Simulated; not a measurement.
# Ga5H5 at 3 levels of theory: results, times and hardware

Ga5H5 has 10 atoms, and is taken here as neutral and with spin multiplicity 3, which need not be its ground state. A run at the PBE0-D4/def2-TZVP level (270 basis functions) finished in 37 s, on 4 threads of an Arm Neoverse V1. Every run below took under a minute.

Neighbour distances: Ga–Ga 2.42 to 2.78 Å, Ga–H 1.56 to 1.87 Å. Single points, computed with an electronic-structure code. Settings: def2-TZVP (270 functions); unrestricted; no search from other starts. Each one ran with 4 threads of an Arm Neoverse V1.

| Method | Energy (hartree) | Wall time | Notes |
| --- | --- | --- | --- |
| PBE-D4 | −9625.80099 | 13 s | started from an earlier run |
| r²SCAN-D4 | −9627.19336 | 30 s | started from an earlier run |
| PBE0-D4 | −9625.98345 | 37 s |  |

No ratio to PBE-D4 is drawn for r²SCAN-D4 or PBE0-D4, because of different settings or a start from an earlier run.

The PBE0-D4 run was launched with `dft run in.yaml --threads 4 --pin off --events-out ev --progress --plain --max-ram 4787MiB`.

Times are wall-clock times, each measured once on a shared host, where other jobs can slow it. The program was a development build of December 2026, and later builds may differ in speed. The results hold for the settings shown, and need not be converged.
